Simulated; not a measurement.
# C2H5BN: results and run times by method

C2H5BN has 9 atoms, and is taken here with a charge of +1 and with spin multiplicity 1. A run at the CCSD(T)/def2-TZVPP level (194 basis functions) took 45 s, on 2 threads of an Arm Neoverse V2.

Neighbour distances include: C–N 1.30 Å, C–C 1.40 Å, B–C 1.40 Å, N–H 1.01 Å. Single points, computed with an electronic-structure code. Settings: def2-TZVPP (194 functions). Each run used 2 threads of an Arm Neoverse V2.

| Method | Energy (hartree) | Correlation energy (hartree) | HOMO–LUMO gap (eV) | Wall time | Notes |
| --- | --- | --- | --- | --- | --- |
| PBE-D4 | −158.35656 | – | – | 1.6 s |  |
| r²SCAN-D4 | −158.47024 | – | – | 3.6 s |  |
| B3LYP-D4 | −158.58592 | – | – | 2.5 s |  |
| PBE0-D4 | −158.37177 | – | 5.52 | 2.3 s |  |
| ωB97M-V | −158.49313 | – | – | 7.0 s |  |
| CCSD(T) | −158.20986 | −0.65172 | – | 45 s | 4 frozen orbitals |

At the same numerical settings on the same kind of machine, r²SCAN-D4 took about 2.2 times as long as PBE-D4, ωB97M-V about 4.4 times and CCSD(T) about 28 times.

The CCSD(T) run was launched with `dft run in.yaml --threads 2 --pin off --events-out ev --progress --plain --max-ram 4352MiB`.

Each time is the wall time of a single run on a host shared with other jobs, which makes it rough. The times of the program are those of a development build of December 2026. Unless noted, its times include a search for a lower state from other starts. Results belong to these settings; their convergence is not shown here.
